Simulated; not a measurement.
# C3H7NO: results and run times by method

C3H7NO (SMILES CN=COC) has 12 atoms, and is taken here as neutral and with spin multiplicity 1. A run at the CCSD(T)/def2-TZVPP level (253 basis functions) needed 2.8 min, on 4 threads of an Arm Neoverse V1. Every run below took under five minutes.

Neighbour distances: C–O 1.33 to 1.42 Å, C–N 1.26 to 1.44 Å, C–H 1.09 to 1.10 Å. Single points, computed with an electronic-structure code. Each one ran with 4 threads of an Arm Neoverse V1.

| Method | Basis | Energy (hartree) | Correlation energy (hartree) | HOMO–LUMO gap (eV) | Dipole (D) | Wall time | Notes |
| --- | --- | --- | --- | --- | --- | --- | --- |
| LDA | def2-TZVPP (253 functions) | −246.48912 | – | 5.49 | – | 1.1 s |  |
| revPBE-D4 | def2-TZVPP (253 functions) | −248.53293 | – | 5.65 | – | 1.8 s |  |
| B97M-V | def2-TZVPP (253 functions) | −248.55107 | – | 6.32 | – | 8.5 s |  |
| r²SCAN-D4 | def2-TZVPP (253 functions) | −248.44206 | – | 6.16 | 0.25 | 4.3 s | also forces |
| BHLYP-D4 | def2-TZVPP (253 functions) | −248.44263 | – | 10.46 | – | 2.5 s |  |
| HSE06-D4 | def2-TZVPP (253 functions) | −248.28455 | – | 7.30 | – | 2.6 s |  |
| PBE0-D4 | def2-TZVPP (253 functions) | −248.29827 | – | 8.09 | – | 2.3 s |  |
| PBE-QIDH | def2-TZVPP (253 functions) | −248.25457 | – | – | – | 5.5 s | 5 frozen orbitals |
| MP2 | def2-QZVPP (495 functions) | −248.08815 | −1.01104 | – | – | 24 s | 5 frozen orbitals |
| RPA@PBE | def2-TZVPP (253 functions) | −248.53560 | −1.52705 | – | – | 5.0 s | 5 frozen orbitals |
| CCSD(T) | def2-TZVPP (253 functions) | −248.08626 | −1.02082 | – | – | 2.8 min | 5 frozen orbitals |

With matching settings and hardware, PBE-QIDH/def2-TZVPP took about 4.8 times as long as LDA/def2-TZVPP, RPA@PBE/def2-TZVPP about 4.4 times and CCSD(T)/def2-TZVPP about 150 times. No ratio to LDA/def2-TZVPP is drawn for r²SCAN-D4/def2-TZVPP or MP2/def2-QZVPP, since the runs differ in settings.

The CCSD(T)/def2-TZVPP run was launched with `dft run in.yaml --threads 4 --pin off --events-out ev --progress --plain --max-ram 10444MiB`.

Each time is the wall time of a single run on a shared host, where other jobs can slow it. The program was a development build of December 2026, and later builds may differ in speed. Unless noted, its times include a search for a lower state from other starts. The results hold for the settings shown, and need not be converged.
